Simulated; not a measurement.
# The cost of calculations on C2H5ClZn

C2H5ClZn (SMILES ClC[CH2][ZnH]) has 9 atoms, and is taken here as neutral and with spin multiplicity 1. A run at the r²SCAN-D4/def2-SVP level (102 basis functions) finished in 1.7 s, on 2 threads of an Intel Xeon at 2.7 GHz. Every run below took under ten seconds.

Neighbour distances include: Zn–C 2.04 Å, C–Cl 1.81 Å, C–C 1.51 Å, Zn–H 1.54 Å. Single points, computed with an electronic-structure code. Each one ran with 2 threads of an Intel Xeon at 2.7 GHz.

| Method | Basis | Energy (hartree) | Wall time | Notes |
| --- | --- | --- | --- | --- |
| r²SCAN-D4 | def2-SVP (102 functions) | −2318.23815 | 1.7 s | no search from other starts |
| HF | STO-3G (42 functions) | −2289.44680 | 7.8 s |  |

No ratio is drawn from the two times, since the runs differ in settings.

The r²SCAN-D4/def2-SVP run was launched with `dft run input.yaml --threads 2 --pin off --max-ram 4350MiB --events-out events.jsonl --progress --plain --runs-dir runs`.

Times are wall-clock times, each measured once on a shared host, where other jobs can slow it. The times of the program are those of a development build of December 2026. Unless noted, its times include a search for a lower state from other starts. Results belong to these settings; their convergence is not shown here.
